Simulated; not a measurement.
# CH5ClNSi at 2 levels of theory: results, times and hardware

CH5ClNSi has 9 atoms, and is taken here with a charge of +1 and with spin multiplicity 1. A run at the B2PLYP/pcseg-2 level (198 basis functions) needed 8.5 s, on 4 threads of an Arm Neoverse V2.

Neighbour distances include: Si–Cl 2.09 Å, Si–N 1.77 Å, C–N 1.61 Å, Si–H 1.58 Å. The geometry need not be a minimum. Single point with forces, run with an electronic-structure code. Settings: cc-pVTZ-DK (198 functions). revPBE took 1.8 s on 4 threads of an Arm Neoverse V2. Result: energy −847.21248 hartree.

Another geometry was used too. Neighbour distances include: Si–Cl 1.99 Å, Si–N 1.64 Å, C–N 1.39 Å, Si–H 1.43 Å. The geometry need not be a minimum. Single point with forces, computed with an electronic-structure code. Settings: pcseg-2 (198 functions). B2PLYP (12 frozen orbitals) took 8.5 s on 4 threads of an Arm Neoverse V2. Result: energy −845.02708 hartree.

The B2PLYP/pcseg-2 run was launched with `dft run in.yaml --threads 4 --pin off --events-out ev --progress --plain --max-ram 10444MiB`.

Times are wall-clock times, each measured once on a host shared with other jobs, which makes it rough. The program was a development build of December 2026, and later builds may differ in speed. Unless noted, its times include a search for a lower state from other starts. Results belong to these settings; their convergence is not shown here.
